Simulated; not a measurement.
Timings for Be2Y2SiO7: r²SCAN, HSE06 and more

The system is a periodic cell of composition Be2Y2SiO7. A run at the HSE06 level (24 atoms, 2×2×4 k mesh) needed 6.0 min, on 6 threads of an Intel Xeon Platinum 8488C (Sapphire Rapids). Every run below took under ten minutes.

Cell: 24 atoms, space group P-42_1m, edges of 7.285, 7.285 and 4.753 Å, angles of 90°, 10.51 Å³ per atom. Single points with forces, stress, DOS, Bader charges, populations and fields on a grid, computed with an electronic-structure code. Settings: no spin polarisation. Each one ran with 6 threads of an Intel Xeon Platinum 8488C (Sapphire Rapids).

Method  Basis                         k mesh  Gap (eV)  Pressure (GPa)  Largest force (eV/Å)  Wall time  Notes
r²SCAN  PAW (an earlier set), 500 eV  4×4×6   5.91      0.0             0.004                 2.2 min    also bands on a path
HSE06   PAW (an earlier set), 420 eV  2×2×4   7.00      −0.8            0.096                 6.0 min    also bands on a path
PBE0    PAW (an earlier set), 420 eV  2×2×4   7.75      −0.9            0.090                 2.3 min

No ratio to r²SCAN is drawn for HSE06 or PBE0, since the runs differ in settings.

Starting cell: 24 atoms, space group P-42_1m, edges of 7.281, 7.281 and 4.755 Å, angles of 90°, 10.50 Å³ per atom. Relaxation of cell and atoms, run with an electronic-structure code. Settings: plane waves to 500 eV with PAW (an earlier set); a 4×4×6 k mesh; no spin polarisation. r²SCAN took 3.0 min on 6 threads of an Intel Xeon Platinum 8488C (Sapphire Rapids). Result: relaxed volume 10.51 Å³/atom, gap 5.91 eV.

The HSE06 run was launched with:
    dft run input.yaml --threads 6 --pin off --max-ram 14336MiB --backend cpu --events-out ev --progress --plain --runs-dir out

Times are wall-clock times, each measured once on a shared host, where other jobs can slow it. The program was a development build of December 2026, and later builds may differ in speed. Gaps are read on the k mesh, which can miss the band edges. The results hold for the settings shown, and need not be converged.
